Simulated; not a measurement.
# How long does CCSD take for CH7FSi3?

CH7FSi3 has 12 atoms, and is taken here with a charge of −1 and with spin multiplicity 2. A run at the CCSD/STO-3G level (44 basis functions) needed 4.1 s, on 4 threads of an Arm Neoverse V1. Every run below took under ten seconds.

Neighbour distances include: Si–Si 2.34 to 2.57 Å, Si–F 1.54 Å, Si–C 1.91 Å, Si–H 1.32 to 1.75 Å. The geometry need not be a minimum. Single point, run with an electronic-structure code. Settings: STO-3G (44 functions); restricted open-shell. CCSD (17 frozen orbitals) took 4.1 s on 4 threads of an Arm Neoverse V1. Result: energy −996.12840 hartree, correlation energy −0.23950 hartree.

The T1 diagnostic reaches 0.059, so coupled cluster is less dependable here than usual.

Another geometry was used too. Neighbour distances include: Si–Si 2.28 to 2.37 Å, Si–F 1.61 Å, Si–C 1.84 Å, Si–H 1.41 to 1.48 Å. The geometry need not be a minimum. Single point with forces, computed with an electronic-structure code. Settings: STO-3G (44 functions); unrestricted; density fitting. LC-ωPBE took 2.7 s on 4 threads of an Arm Neoverse V1. Result: energy −997.91081 hartree.

The CCSD run was launched with `dft run in.yaml --threads 4 --pin off --events-out ev --progress --plain --max-ram 10444MiB`.

Each time is the wall time of a single run on a shared host, where other jobs can slow it. The times of the program are those of a development build of December 2026. Unless noted, its times include a search for a lower state from other starts. The results hold for the settings shown, and need not be converged.
